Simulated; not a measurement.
# C3H5BO4 at 10 levels of theory: results, times and hardware

C3H5BO4 (SMILES O[B-]1(O)OC=CC=[O+]1) has 13 atoms, and is taken here as neutral and with spin multiplicity 1. A run at the CCSD(T)/def2-TZVPP level (318 basis functions) took 8.0 s, on one NVIDIA H100 GPU and 2 threads of an AMD EPYC 7R13 (Zen 3). Every run below took under a minute.

Neighbour distances include: C–O 1.27 Å, B–O 1.40 to 1.55 Å, C–C 1.38 Å, O–H 0.96 Å. Single points, computed with an electronic-structure code. Each run used one NVIDIA H100 GPU and 2 threads of an AMD EPYC 7R13 (Zen 3).

| Method | Basis | Energy (hartree) | Correlation energy (hartree) | HOMO–LUMO gap (eV) | Dipole (D) | Wall time | Notes |
| --- | --- | --- | --- | --- | --- | --- | --- |
| PBE-D4 | def2-TZVPP (318 functions) | −442.90692 | – | 3.17 | 2.55 | 3.4 s | also forces |
| r²SCAN-D4 | def2-TZVPP (318 functions) | −443.17546 | – | 3.60 | 2.69 | 5.5 s | also forces |
| B3LYP-D4 | def2-TZVPP (318 functions) | −443.42011 | – | 4.98 | 2.87 | 10 s | also forces |
| PBE0-D4 | def2-TZVPP (318 functions) | −442.91302 | – | 5.41 | – | 6.5 s |  |
| ωB97X-V | def2-TZVPP (318 functions) | −443.25343 | – | 9.87 | – | 7.0 s |  |
| B2PLYP | def2-TZVPP (318 functions) | −443.08193 | – | – | – | 4.6 s | 8 frozen orbitals |
| MP2 | def2-QZVPP (606 functions) | −442.61342 | −1.61756 | – | – | 8.5 s | 8 frozen orbitals |
| CCSD(T) | def2-TZVPP (318 functions) | −442.56501 | −1.58875 | – | – | 8.0 s | 8 frozen orbitals |

No ratio to PBE-D4/def2-TZVPP is drawn for the higher levels, because of different settings or a GPU on a shared host.

Another geometry was used too. Neighbour distances include: C–O 1.27 Å, B–O 1.39 to 1.58 Å, C–C 1.39 Å, O–H 0.96 Å. Single points, computed with an electronic-structure code. Settings: def2-TZVPP (318 functions). Hardware for each run: 4 threads of an AMD EPYC 7R43 (Zen 3).

| Method | Energy (hartree) | Correlation energy (hartree) | HOMO–LUMO gap (eV) | Wall time | Notes |
| --- | --- | --- | --- | --- | --- |
| BLYP-D4 | −443.31624 | – | 3.29 | 4.0 s |  |
| RPA@PBE | −443.19896 | −2.32793 | – | 16 s | 8 frozen orbitals |

On like hardware and at like settings, RPA@PBE took about 3.9 times as long as BLYP-D4.

The CCSD(T)/def2-TZVPP run was launched with `dft run in.yaml --threads 2 --pin off --events-out ev --progress --plain --max-ram 32768MiB --backend cuda --devices 0, --max-vram 18GiB`.

Each time is the wall time of a single run on a host shared with other jobs, which makes it rough. Other jobs may have used the GPU too. The program was a development build of December 2026, and later builds may differ in speed. Unless noted, its times include a search for a lower state from other starts. The results hold for the settings shown, and need not be converged.
